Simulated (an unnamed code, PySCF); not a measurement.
What LDA and CCSD(T) cost for C3H9BO

C3H9BO (SMILES CCBOC) has 14 atoms, and is taken here as neutral and with spin multiplicity 1. A run at the CCSD(T)/def2-TZVPP level (281 basis functions) needed 2.4 min in the unnamed code, on 4 threads of an Intel Xeon Platinum 8259CL (Cascade Lake).

Neighbour distances include: C–O 1.41 Å, B–O 1.35 Å, C–C 1.52 Å, B–C 1.56 Å. Single points, computed with the unnamed code. Hardware for each run: 4 threads of an Intel Xeon Platinum 8259CL (Cascade Lake).

Method      Basis                       Energy (hartree)  Correlation energy (hartree)  HOMO–LUMO gap (eV)  Dipole (D)  Wall time  Notes
LDA         def2-TZVPP (281 functions)  −217.95934        –                             5.82                –           1.5 s
BLYP-D4     def2-TZVPP (281 functions)  −219.85005        –                             6.04                –           2.5 s
B97M-V      def2-TZVPP (281 functions)  −219.92444        –                             6.73                –           8.0 s
r²SCAN-D4   def2-TZVPP (281 functions)  −219.80143        –                             6.67                1.06        4.4 s      also forces
HSE06-D4    def2-TZVPP (281 functions)  −219.65810        –                             7.61                –           3.5 s
PBE0-D4     def2-TZVPP (281 functions)  −219.67173        –                             8.40                –           2.9 s
r²SCAN0-D4  def2-TZVPP (281 functions)  −219.78196        –                             8.83                –           4.3 s
B2PLYP      def2-TZVPP (281 functions)  −219.74097        –                             –                   –           6.0 s      5 frozen orbitals
MP2         def2-QZVPP (555 functions)  −219.45486        −0.92474                      –                   –           27 s       5 frozen orbitals
RPA@PBE     def2-TZVPP (281 functions)  −219.92153        −1.45279                      –                   –           5.5 s      5 frozen orbitals
CCSD(T)     def2-TZVPP (281 functions)  −219.46975        −0.95036                      –                   –           2.4 min    5 frozen orbitals

With matching settings and hardware, B2PLYP/def2-TZVPP took about 4.0 times as long as LDA/def2-TZVPP, RPA@PBE/def2-TZVPP about 3.7 times and CCSD(T)/def2-TZVPP about 97 times. No ratio to LDA/def2-TZVPP is drawn for r²SCAN-D4/def2-TZVPP or MP2/def2-QZVPP, since the runs differ in settings.

Another geometry was used too. Neighbour distances include: C–O 1.41 Å, B–O 1.33 Å, C–C 1.53 Å, B–C 1.60 Å. NMR calculations with field gradients, run with PySCF 2.14.0 (with in-house routines). Settings: density fitting. Each one ran with 1 thread of an Arm Neoverse V1.

Method  Basis                          Mean C shielding (ppm)  Mean H shielding (ppm)  HOMO–LUMO gap (eV)  Notes
BLYP    6-311+G(2d,p) (189 functions)  153.0                   29.54                   5.62                also fields on a grid
HSE06   cc-pVDZ (115 functions)        171.7                   29.32                   7.37

The CCSD(T)/def2-TZVPP run was launched with:
    dft run in.yaml --threads 4 --pin off --events-out ev --progress --plain --max-ram 10444MiB

Times are wall-clock times, each measured once on a shared host, where other jobs can slow it. The unnamed code was a development build of December 2026, and later builds may differ in speed. Unless noted, its times include a search for a lower state from other starts. Results belong to these settings; their convergence is not shown here.
